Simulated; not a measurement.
# What HF and r²SCAN cost for C5H4N2OSe

C5H4N2OSe (SMILES COc1cc(C#N)n[se]1) has 13 atoms, and is taken here as neutral and with spin multiplicity 1. A run at the r²SCAN-D4/def2-SVP level (164 basis functions) took 2.1 s, on 4 threads of an Arm Neoverse V2. Every run below took under ten seconds.

Neighbour distances include: N–Se 1.78 Å, C–Se 1.87 Å, C–O 1.34 to 1.41 Å, C–N 1.15 to 1.31 Å. Single points, run with an electronic-structure code. Hardware for each run: 4 threads of an Arm Neoverse V2.

| Method | Basis | Energy (hartree) | Wall time | Notes |
| --- | --- | --- | --- | --- |
| r²SCAN-D4 | def2-SVP (164 functions) | −2778.37322 | 2.1 s | no search from other starts |
| HF | STO-3G (62 functions) | −2744.17532 | 0.30 s |  |

No ratio is drawn from the two times, since the runs differ in settings.

The r²SCAN-D4/def2-SVP run was launched with `dft run input.yaml --threads 4 --pin off --max-ram 7830MiB --events-out events.jsonl --progress --plain --runs-dir runs`.

Each time is the wall time of a single run on a host shared with other jobs, which makes it rough. The program was a development build of December 2026, and later builds may differ in speed. Unless noted, its times include a search for a lower state from other starts. Results belong to these settings; their convergence is not shown here.
